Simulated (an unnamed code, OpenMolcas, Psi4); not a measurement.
Timings for C2H5Si: PBE, CCSD(T) and more

C2H5Si (SMILES C=C[SiH2]) has 8 atoms, and is taken here as neutral and with spin multiplicity 4, which need not be its ground state. A run at the CCSD(T)/aug-cc-pVDZ level (118 basis functions) took 2.4 min in the unnamed code, on 1 thread of an Arm Neoverse V2.

Neighbour distances: Si–C 1.84 Å, C–C 1.34 Å, Si–H 1.49 Å, C–H 1.09 Å. Single points, computed with the unnamed code. Settings: unrestricted. Each one ran with 1 thread of an Arm Neoverse V2.

Method   Basis                        Energy (hartree)  Correlation energy (hartree)  Wall time  Notes
PBE      aug-cc-pVDZ (118 functions)  −368.19681        –                             17 s
SVWN5    aug-cc-pVDZ (118 functions)  −366.52241        –                             10 s
r²SCAN   aug-cc-pVDZ (118 functions)  −368.39561        –                             32 s
HF       aug-cc-pVDZ (118 functions)  −367.39038        –                             9.3 s
B3LYP    6-31G* (59 functions)        −368.45989        –                             8.1 s
MP2      aug-cc-pVDZ (118 functions)  −367.70791        −0.31753                      8.7 s      7 frozen orbitals
CCSD(T)  aug-cc-pVDZ (118 functions)  −367.77086        −0.38047                      2.4 min    7 frozen orbitals

No ratio to PBE/aug-cc-pVDZ is drawn for the higher levels, because of different settings or searches for a lower state. MP2/aug-cc-pVDZ gives 83 % of the correlation energy of CCSD(T)/aug-cc-pVDZ.

The geometry is the same as above. Single points, run with OpenMolcas 26.06. Settings: aug-cc-pVDZ (118 functions); unrestricted. Hardware for each run: 1 thread of an Intel Xeon 6975P-C (Granite Rapids).

Method  Energy (hartree)  Dipole (D)
PBE     −368.19681        1.23
r²SCAN  −368.39563        1.22
HF      −367.39038        1.14
PBE0    −368.24775        1.19

The geometry is the same as above. Single points, run with Psi4 1.11. Settings: aug-cc-pVDZ (118 functions); unrestricted.

Method  Energy (hartree)  Correlation energy (hartree)  Dipole (D)  Hardware                                              Notes
revPBE  −368.38364        –                             1.24        1 thread, Intel Xeon Platinum 8259CL (Cascade Lake)   also forces
r²SCAN  −368.39559        –                             1.22        1 thread, AMD EPYC 9R45 (Zen 5)
HF      −367.39038        –                             1.14        1 thread, Intel Xeon Platinum 8581C (Emerald Rapids)  also forces
HSE06   −368.26999        –                             1.19        1 thread, AMD EPYC 7R43 (Zen 3)
MP2     −367.70791        −0.31753                      –           1 thread, Intel Xeon Platinum 8581C (Emerald Rapids)  7 frozen orbitals

No ratio to revPBE is drawn for r²SCAN, HSE06 or MP2, since the runs differ in hardware and settings.

The CCSD(T)/aug-cc-pVDZ run was launched with:
    dft run in.yaml --threads 1 --pin off --max-ram 3480MiB --events-out events.jsonl --progress --plain --runs-dir runs

Each time is the wall time of a single run on a host shared with other jobs, which makes it rough. The times of the unnamed code are those of a development build of December 2026. Unless noted, its times include a search for a lower state from other starts. The results hold for the settings shown, and need not be converged.
